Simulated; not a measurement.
# AlSiNH5O: results and run times by method

AlSiNH5O has 9 atoms, and is taken here as neutral and with spin multiplicity 2. A run at the B3LYP/def2-SVP level (89 basis functions) needed 5.1 s, on 1 thread of an Arm Neoverse V1. Every run below took under ten seconds.

Neighbour distances include: Si–O 1.68 Å, Si–N 1.74 Å, Al–N 1.80 Å, Si–H 1.51 Å. Single points, run with an electronic-structure code. Settings: def2-SVP (89 functions); unrestricted. Each one ran with 1 thread of an Arm Neoverse V1.

| Method | Energy (hartree) | Wall time |
| --- | --- | --- |
| PBE | −664.22751 | 4.2 s |
| B3LYP | −664.71426 | 5.1 s |

No ratio is drawn from the two times, because of searches for a lower state.

The B3LYP run was launched with `dft run molecule.yaml --threads 1 --pin off --max-ram 3480MiB --events-out events.jsonl --progress --plain --runs-dir runs`.

Times are wall-clock times, each measured once on a shared host, where other jobs can slow it. The times of the program are those of a development build of December 2026. Unless noted, its times include a search for a lower state from other starts. The results hold for the settings shown, and need not be converged.
